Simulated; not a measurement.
# Zr2Se3S3: results and run times by method

The system is a crystal of composition Zr2Se3S3. A run at the HSE06 level (8 atoms, 4×4×2 k mesh) finished in 2.5 min, on 4 threads of an Intel Xeon Platinum 8488C (Sapphire Rapids).

Cell: 8 atoms, space group Pm, edges of 5.349, 3.710 and 9.329 Å, angles of 90°, 97.8° and 90°, 22.93 Å³ per atom. Single points with forces, stress and bands on a path, computed with an electronic-structure code. Settings: no spin polarisation. Each one ran with 4 threads of an Intel Xeon Platinum 8488C (Sapphire Rapids).

| Method | Basis | k mesh | Gap (eV) | Pressure (GPa) | Largest force (eV/Å) | Wall time |
| --- | --- | --- | --- | --- | --- | --- |
| PBE | PAW, 420 eV | 6×8×4 | 0.55 | 1.7 | 0.255 | 23 s |
| r²SCAN | PAW, 500 eV | 6×8×4 | 0.90 | 0.9 | 0.064 | 25 s |
| HSE06 | PAW, 420 eV | 4×4×2 | 1.29 | −0.1 | 0.302 | 2.5 min |
| PBE0 | PAW, 420 eV | 4×4×2 | 1.99 | −0.1 | 0.319 | 3.3 min |

No ratio to PBE is drawn for r²SCAN, HSE06 or PBE0, since the runs differ in settings.

Starting cell: 8 atoms, space group Pm, edges of 5.278, 3.674 and 9.438 Å, angles of 90°, 97.6° and 90°, 22.68 Å³ per atom. Relaxation of cell and atoms, run with an electronic-structure code. Further output: fields on a grid. Settings: plane waves to 500 eV with PAW; a 4×6×4 k mesh; no spin polarisation. r²SCAN+rVV10 took 3.2 min on 4 threads of an Arm Neoverse V2. Result: relaxed volume 22.94 Å³/atom, gap 0.88 eV.

The HSE06 run was launched with `dft run input.yaml --threads 4 --pin off --max-ram 5529MiB --backend cpu --events-out ev --progress --plain --runs-dir out`.

Times are wall-clock times, each measured once on a shared host, where other jobs can slow it. The program was a development build of December 2026, and later builds may differ in speed. Gaps are read on the k mesh, which can miss the band edges. Results belong to these settings; their convergence is not shown here.
